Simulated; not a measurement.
# The cost of calculations on Pb3S3

Pb3S3 has 6 atoms, and is taken here as neutral and with spin multiplicity 1. A run at the CCSD(T)/def2-SVP level (132 basis functions) finished in 35 s, on 4 threads of an Arm Neoverse V1, building on an earlier run. Every run below took under a minute.

Neighbour distances: Pb–S 2.56 to 2.57 Å. Single points, computed with an electronic-structure code. Settings: no search from other starts; core potential; started from an earlier run. Each one ran with 4 threads of an Arm Neoverse V1.

| Method | Basis | Energy (hartree) | Correlation energy (hartree) | HOMO–LUMO gap (eV) | Dipole (D) | Wall time | Notes |
| --- | --- | --- | --- | --- | --- | --- | --- |
| PBE-D4 | def2-TZVP (261 functions) | −1773.09468 | – | 2.35 | 0.45 | 6.0 s | also forces |
| r²SCAN-D4 | def2-TZVP (261 functions) | −1773.67716 | – | 2.66 | – | 14 s |  |
| HF | def2-TZVP (261 functions) | −1768.34686 | – | 8.21 | – | 9.0 s |  |
| CAM-B3LYP-D4 | def2-TZVP (261 functions) | −1773.40640 | – | 5.74 | – | 14 s |  |
| PBE0-D4 | def2-TZVP (261 functions) | −1773.07413 | – | 3.89 | – | 12 s |  |
| CCSD(T) | def2-SVP (132 functions) | −1768.64170 | −0.72170 | – | – | 35 s | 27 frozen orbitals |

No ratio to PBE-D4/def2-TZVP is drawn for the higher levels, since the runs differ in settings.

The CCSD(T)/def2-SVP run was launched with `dft run in.yaml --threads 4 --pin off --events-out ev --progress --plain --max-ram 4787MiB`.

Times are wall-clock times, each measured once on a host shared with other jobs, which makes it rough. The times of the program are those of a development build of December 2026. The results hold for the settings shown, and need not be converged.
